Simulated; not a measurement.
# How long does B3LYP take for CH2AlS?

CH2AlS has 5 atoms, and is taken here as neutral and with spin multiplicity 2. A run at the B3LYP-D4/def2-TZVPP level (143 basis functions) took 9.5 s, on 2 threads of an Intel Xeon Platinum 8259CL (Cascade Lake).

Neighbour distances: C–S 1.62 Å, Al–C 1.80 Å, S–H 1.37 Å, Al–H 1.58 Å. Single points, run with an electronic-structure code. Settings: def2-TZVPP (143 functions); unrestricted. Each run used 2 threads of an Intel Xeon Platinum 8259CL (Cascade Lake).

| Method | Energy (hartree) | Wall time |
| --- | --- | --- |
| PBE-D4 | −679.48400 | 7.0 s |
| r²SCAN-D4 | −679.75954 | 12 s |
| B3LYP-D4 | −679.88218 | 9.5 s |
| PBE0-D4 | −679.53218 | 9.5 s |
| ωB97M-V | −679.76883 | 28 s |

No ratio to PBE-D4 is drawn for the higher levels, because of searches for a lower state.

The B3LYP-D4 run was launched with `dft run in.yaml --threads 2 --pin off --events-out ev --progress --plain --max-ram 4352MiB`.

Times are wall-clock times, each measured once on a shared host, where other jobs can slow it. The times of the program are those of a development build of December 2026. Unless noted, its times include a search for a lower state from other starts. The results hold for the settings shown, and need not be converged.
